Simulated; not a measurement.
# Timings for MnF4: PBE and r²SCAN

The system is a crystal of composition MnF4. A relaxation of cell and atoms at the r²SCAN level (10 atoms, 6×4×10 k mesh) took 18 min, on 1 thread of an Arm Neoverse V1.

Starting cell: 10 atoms, space group Pbam, edges of 4.552, 8.942 and 2.905 Å, angles of 90°, 11.82 Å³ per atom. Relaxations of cell and atoms, computed with an electronic-structure code. Further output: populations. Settings: spin-polarised.
- PBE (plane waves to 420 eV with PAW; 4×2×6 mesh): 2.2 min on 1 thread of an Intel Xeon 6975P-C (Granite Rapids); relaxed volume 13.96 Å³/atom, gap 0.81 eV, net moment 6.00 μB
- r²SCAN (plane waves to 500 eV with PAW; 6×4×10 mesh): 18 min on 1 thread of an Arm Neoverse V1; relaxed volume 12.16 Å³/atom, gap 1.54 eV, net moment 6.00 μB

No cost ratio is given, since the runs differ in hardware and settings.

The r²SCAN run was launched with `dft run input.yaml --threads 1 --pin off --max-ram 3072MiB --backend cpu --events-out ev --progress --plain --runs-dir out`.

Times are wall-clock times, each measured once on a shared host, where other jobs can slow it. The program was a development build of December 2026, and later builds may differ in speed. With spin, its times can include a search for a lower state. Gaps are read on the k mesh, which can miss the band edges. Some runs may not have reached the lowest state. Results belong to these settings; their convergence is not shown here.
